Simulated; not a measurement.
# How long does MP2 take for C4Fe?

C4Fe has 5 atoms, and is taken here with a charge of +1 and with spin multiplicity 2. A run at the MP2/def2-TZVP level (169 basis functions) finished in 16 s, on 4 threads of an Intel Xeon at 2.5 GHz, building on an earlier run. Every run below took under a minute.

Neighbour distances: Fe–C 1.77 Å, C–C 1.40 to 1.55 Å. Single points, run with an electronic-structure code. Settings: def2-TZVP (169 functions); unrestricted; no search from other starts; started from an earlier run. Each one ran with 4 threads of an Intel Xeon at 2.5 GHz.

| Method | Energy (hartree) | Correlation energy (hartree) | Wall time | Notes |
| --- | --- | --- | --- | --- |
| PBE-D4 | −1415.17358 | – | 14 s | also forces |
| revPBE-D4 | −1415.48254 | – | 11 s |  |
| r²SCAN-D4 | −1415.47727 | – | 23 s |  |
| PBE0-D4 | −1415.16217 | – | 24 s |  |
| ωB97X-V | −1415.36170 | – | 49 s |  |
| PBE-QIDH | −1414.94792 | – | 41 s | 9 frozen orbitals |
| MP2 | −1414.34698 | −1.00259 | 16 s | 9 frozen orbitals |

No ratio to PBE-D4 is drawn for the higher levels, since the runs differ in settings. ⟨S²⟩ of the unrestricted determinant reaches 2.83, against 0.75 for a pure spin state.

The MP2 run was launched with `dft run in.yaml --threads 4 --pin off --events-out ev --progress --plain --max-ram 4787MiB`.

Times are wall-clock times, each measured once on a shared host, where other jobs can slow it. The program was a development build of December 2026, and later builds may differ in speed. Results belong to these settings; their convergence is not shown here.
